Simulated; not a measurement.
# SiNHO at 2 levels of theory: results, times and hardware

SiNHO has 4 atoms, and is taken here with a charge of −1 and with spin multiplicity 2. A run at the r²SCAN-D4/def2-SVPD level (75 basis functions) needed 4.8 s, on 1 thread of an Intel Xeon at 2.5 GHz (Skylake/Cascade Lake). Every run below took under ten seconds.

Neighbour distances: Si–N 1.59 Å, O–H 0.96 Å. No bond of normal length joins SiN and HO, which come within 2.06 Å. Single points, computed with an electronic-structure code. Settings: unrestricted. Each run used 1 thread of an Intel Xeon at 2.5 GHz (Skylake/Cascade Lake).

| Method | Basis | Energy (hartree) | Wall time | Notes |
| --- | --- | --- | --- | --- |
| r²SCAN-D4 | def2-SVPD (75 functions) | −419.70131 | 4.8 s | no search from other starts |
| HF | STO-3G (20 functions) | −413.42880 | 0.96 s |  |

No cost ratio is given, since the runs differ in settings. ⟨S²⟩ of the unrestricted determinant reaches 1.73, against 0.75 for a pure spin state.

The r²SCAN-D4/def2-SVPD run was launched with `dft run input.yaml --threads 1 --pin off --max-ram 2610MiB --events-out events.jsonl --progress --plain --runs-dir runs`.

Each time is the wall time of a single run on a shared host, where other jobs can slow it. The times of the program are those of a development build of December 2026. Unless noted, its times include a search for a lower state from other starts. The results hold for the settings shown, and need not be converged.
